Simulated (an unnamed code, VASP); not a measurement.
# What PBE and r²SCAN cost for ZnInS2

The system is a crystal of composition ZnInS2. A run at the r²SCAN level (8 atoms, 7×7×7 k mesh) needed 18 min in VASP, with 1 MPI rank on an Intel Xeon (Emerald Rapids).

Starting cell: 8 atoms, space group I-42d, edges of 7.114 Å, angles of 130.7°, 130.7° and 72.3°, 25.28 Å³ per atom. Relaxation of cell and atoms, run with the unnamed code. Settings: plane waves to 420 eV with PAW; an 8×8×8 k mesh; no spin polarisation; PBE. Result: relaxed volume 25.22 Å³/atom, no gap.

Another cell: 8 atoms, space group I-42d, edges of 5.525, 5.525 and 6.797 Å, angles of 66°, 66° and 90°, 21.23 Å³ per atom. Single point with forces and stress, computed with VASP 6.6.1. Settings: plane waves to 550 eV with PAW (In_d, S, Zn); a 7×7×7 k mesh; no spin polarisation. r²SCAN took 18 min with 1 MPI rank on an Intel Xeon (Emerald Rapids). Result: no gap, pressure 10.9 GPa, largest force 0.675 eV/Å.

The forces show that the atoms are well away from equilibrium. The time of r²SCAN includes a first step with PBE, which took 4.6 min.

Each step of the r²SCAN run was launched with `mpirun -np 1 vasp_std > vasp.out`.

Each time is the wall time of a single run on a host shared with other jobs, which makes it rough. The unnamed code was a development build of December 2026. Results belong to these settings; their convergence is not shown here.
